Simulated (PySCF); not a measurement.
SF4 at 11 levels of theory: results, times and hardware

SF4 (SMILES FS(F)(F)F) has 5 atoms, and is taken here as neutral and with spin multiplicity 3, which need not be its ground state. A run at the CCSDT/STO-3G level (29 basis functions) finished in 8.1 s in PySCF, on 1 thread of an Arm Neoverse V1. Every run below took under a minute.

Neighbour distances: S–F 1.55 to 1.65 Å. Single points, computed with PySCF 2.14.0. Settings: STO-3G (29 functions); unrestricted. Each one ran with 1 thread of an Arm Neoverse V1.

Method   Energy (hartree)  Correlation energy (hartree)  Dipole (D)  Wall time  Notes
PBE      −786.33936        –                             0.61        10 s
SVWN5    −782.91435        –                             0.56        5.4 s
r²SCAN   −786.79162        –                             0.81        16 s
B3LYP    −786.84794        –                             0.92        11 s
M06-2X   −786.89006        –                             1.19        17 s
PBE0     −786.44502        –                             0.97        9.9 s
B2PLYP   −786.27173        –                             –           11 s       9 frozen orbitals
MP2      −784.90557        −0.07212                      –           0.82 s     9 frozen orbitals
CISD     −784.94076        −0.10731                      –           1.0 s      9 frozen orbitals
CCSD(T)  −784.95050        −0.11705                      –           1.1 s      9 frozen orbitals
CCSDT    −784.95336        −0.11991                      –           8.1 s      9 frozen orbitals

With matching settings and hardware, PBE0 took about as long as PBE, B2PLYP about 1.1 times as long and CCSDT about 0.79 times as long. A ratio under one can come from fewer iterations or a quieter host. No ratio to PBE is drawn for MP2, CISD or CCSD(T), because of a very short run. CCSDT lies 2.86 millihartree below CCSD(T).

The CCSDT run was launched with:
    OMP_NUM_THREADS=1 python input.py

Each time is the wall time of a single run on a host shared with other jobs, which makes it rough. The results hold for the settings shown, and need not be converged.
